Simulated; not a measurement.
Timings for Ag8Te4: PBE, RPA@PBE and more

Ag8Te4 has 12 atoms, and is taken here with a charge of +1 and with spin multiplicity 2. A run at the RPA@PBE/def2-TZVP level (520 basis functions) took 53 s, on one NVIDIA H100 GPU and 2 threads of an AMD EPYC 7R13 (Zen 3), building on an earlier run. Every run below took under five minutes.

Neighbour distances: Ag–Te 2.68 to 2.86 Å, Ag–Ag 2.80 to 3.28 Å. Single points, computed with an electronic-structure code. Settings: unrestricted; no search from other starts. Each one ran with one NVIDIA H100 GPU and 2 threads of an AMD EPYC 7R13 (Zen 3).

Method     Basis                      Energy (hartree)  Correlation energy (hartree)  Wall time  Notes
PBE-D4     def2-TZVP (520 functions)  −2248.56370       –                             15 s       density fitting; core potential; started from an earlier run; also forces
r²SCAN-D4  def2-TZVP (520 functions)  −2249.27825       –                             21 s       density fitting; core potential; started from an earlier run
HF         STO-3G (324 functions)     −67362.17192      –                             94 s
PBE0-D4    def2-TZVP (520 functions)  −2248.45374       –                             17 s       density fitting; core potential; started from an earlier run
MP2        def2-TZVP (520 functions)  −2243.04577       −5.86035                      40 s       16 frozen orbitals; core potential; started from an earlier run
RPA@PBE    def2-TZVP (520 functions)  −2244.34520       −7.47319                      53 s       16 frozen orbitals; core potential; started from an earlier run

No ratio to PBE-D4/def2-TZVP is drawn for the higher levels, since the runs differ in settings. ⟨S²⟩ of the unrestricted determinant reaches 4.78, against 0.75 for a pure spin state.

The RPA@PBE/def2-TZVP run was launched with:
    dft run in.yaml --threads 2 --pin off --events-out ev --progress --plain --max-ram 32768MiB --backend cuda --devices 0, --max-vram 18GiB

Times are wall-clock times, each measured once on a host shared with other jobs, which makes it rough. Other jobs may have used the GPU too. The program was a development build of December 2026, and later builds may differ in speed. Results belong to these settings; their convergence is not shown here.
